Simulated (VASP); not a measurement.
# The cost of calculations on Hf4B3

The system is a crystal of composition Hf4B3. A run at the r²SCAN level (7 atoms, 10×10×10 k mesh) needed 22 min in VASP, with 1 MPI rank on an AMD EPYC (Zen 5).

Cell: 7 atoms, space group I4/mmm, edges of 5.874 Å, angles of 131.8°, 131.8° and 70.5°, 15.75 Å³ per atom. Single points with forces and stress, computed with VASP 6.6.1. Settings: a 10×10×10 k mesh; no spin polarisation.
- PBE (plane waves to 520 eV with PAW (B, Hf_pv)): 11 min with 1 MPI rank on an Intel Xeon; no gap, pressure −0.1 GPa, largest force 0.007 eV/Å
- r²SCAN (plane waves to 550 eV with PAW (B, Hf_pv)): 22 min with 1 MPI rank on an AMD EPYC (Zen 5); no gap, pressure −1.5 GPa, largest force 0.068 eV/Å

No cost ratio is given, since the runs differ in hardware and settings. The time of r²SCAN includes a first step with PBE, which took 6.4 min.

Each step of the r²SCAN run was launched with `mpirun -np 1 vasp_std > vasp.out`.

Each time is the wall time of a single run on a host shared with other jobs, which makes it rough. Results belong to these settings; their convergence is not shown here.
